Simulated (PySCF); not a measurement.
# The cost of calculations on C9H6OS2

C9H6OS2 (SMILES C#Cc1cc2sc(OC)cc2s1) has 18 atoms, and is taken here as neutral and with spin multiplicity 1. A run at the B3LYP/def2-SVP level (206 basis functions) finished in 21 s in PySCF, on 1 thread of an Arm Neoverse V2. Every run below took under a minute.

Neighbour distances: C–S 1.72 to 1.76 Å, C–O 1.35 to 1.41 Å, C–C 1.20 to 1.41 Å, C–H 1.05 to 1.09 Å. NMR calculation, run with PySCF 2.14.0 (with in-house routines). Settings: pcSseg-1 (248 functions); density fitting; continuum solvent, tetrahydrofuran. mPW1PW91 took 55 s on 1 thread of an Arm Neoverse V2. Result: mean C shielding 68.8 ppm, mean H shielding 26.68 ppm, HOMO–LUMO gap 4.58 eV.

The geometry is the same as above. Single point, computed with PySCF 2.14.0 (with in-house routines). Settings: def2-SVP (206 functions); density fitting; continuum solvent, tetrahydrofuran. B3LYP took 21 s on 1 thread of an Arm Neoverse V2. Result: energy −1217.55389 hartree, HOMO–LUMO gap 4.27 eV, dipole 3.13 D.

Each time is the wall time of a single run on a host shared with other jobs, which makes it rough. The results hold for the settings shown, and need not be converged.
